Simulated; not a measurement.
# What LDA and CCSD(T) cost for TaH3O3Cl2

TaH3O3Cl2 (SMILES [OH][Ta]([OH])([OH])([Cl])[Cl]) has 9 atoms, and is taken here as neutral and with spin multiplicity 1. A run at the CCSD(T)/def2-TZVPP level (275 basis functions) finished in 6.1 min, on 8 threads of an Arm Neoverse V1. Every run below took under ten minutes.

Neighbour distances: Ta–Cl 2.31 to 2.41 Å, Ta–O 1.85 to 1.90 Å, O–H 0.95 to 0.96 Å. Single points, run with an electronic-structure code. Settings: core potential. Each run used 8 threads of an Arm Neoverse V1.

| Method | Basis | Energy (hartree) | Correlation energy (hartree) | HOMO–LUMO gap (eV) | Dipole (D) | Wall time | Notes |
| --- | --- | --- | --- | --- | --- | --- | --- |
| LDA | def2-TZVPP (275 functions) | −1200.66291 | – | – | – | 1.2 s |  |
| BLYP-D4 | def2-TZVPP (275 functions) | −1205.30714 | – | 4.23 | – | 2.3 s |  |
| B97M-V | def2-TZVPP (275 functions) | −1205.04399 | – | 4.89 | – | 8.0 s |  |
| r²SCAN-D4 | def2-TZVPP (275 functions) | −1205.21609 | – | 4.75 | 2.74 | 5.5 s | also forces |
| HSE06-D4 | def2-TZVPP (275 functions) | −1204.76511 | – | 5.67 | – | 3.7 s |  |
| PBE0-D4 | def2-TZVPP (275 functions) | −1204.79172 | – | 6.45 | – | 3.2 s |  |
| ωB97X-V | def2-TZVPP (275 functions) | −1205.09382 | – | 11.01 | – | 8.0 s |  |
| B2PLYP | def2-TZVPP (275 functions) | −1204.83179 | – | – | – | 5.5 s | 13 frozen orbitals |
| MP2 | def2-QZVPP (482 functions) | −1203.86191 | −1.66521 | – | – | 15 s | 13 frozen orbitals |
| RPA@PBE | def2-TZVPP (275 functions) | −1204.35104 | −2.29548 | – | – | 5.5 s | 13 frozen orbitals |
| CCSD(T) | def2-TZVPP (275 functions) | −1203.75418 | −1.59422 | – | – | 6.1 min | 13 frozen orbitals |

With matching settings and hardware, B2PLYP/def2-TZVPP took about 4.4 times as long as LDA/def2-TZVPP, RPA@PBE/def2-TZVPP about 4.4 times and CCSD(T)/def2-TZVPP about 290 times. No ratio to LDA/def2-TZVPP is drawn for r²SCAN-D4/def2-TZVPP or MP2/def2-QZVPP, since the runs differ in settings.

The CCSD(T)/def2-TZVPP run was launched with `dft run in.yaml --threads 8 --pin off --events-out ev --progress --plain --max-ram 18278MiB`.

Each time is the wall time of a single run on a host shared with other jobs, which makes it rough. The times of the program are those of a development build of December 2026. Unless noted, its times include a search for a lower state from other starts. Results belong to these settings; their convergence is not shown here.
